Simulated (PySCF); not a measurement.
# Timings for C9H18: ωB97X and PBE0

C9H18 (SMILES CCCCC(C)=C(C)C) has 27 atoms, and is taken here as neutral and with spin multiplicity 1. An NMR calculation at the PBE0/pcSseg-1 level (243 basis functions) finished in 2.3 min in PySCF, on 1 thread of an Intel Xeon at 2.5 GHz.

Neighbour distances: C–C 1.35 to 1.53 Å, C–H 1.10 to 1.11 Å. NMR calculation, computed with PySCF 2.14.0 (with in-house routines). Settings: pcSseg-1 (243 functions); density fitting; continuum solvent, tetrahydrofuran. PBE0 took 2.3 min on 1 thread of an Intel Xeon at 2.5 GHz. Result: mean C shielding 134.4 ppm, mean H shielding 29.77 ppm, HOMO–LUMO gap 7.02 eV.

Neighbour distances: C–C 1.35 to 1.53 Å, C–H 1.10 to 1.11 Å. Single point, computed with PySCF 2.14.0 (with in-house routines). Settings: ma-def2-SVP (252 functions); density fitting; continuum solvent, dimethylsulfoxide. ωB97X-D3(BJ) took 35 s on 1 thread of an Intel Xeon Platinum 8259CL (Cascade Lake). Result: energy −353.76461 hartree, HOMO–LUMO gap 10.21 eV, dipole 0.15 D.

Times are wall-clock times, each measured once on a host shared with other jobs, which makes it rough. The results hold for the settings shown, and need not be converged.
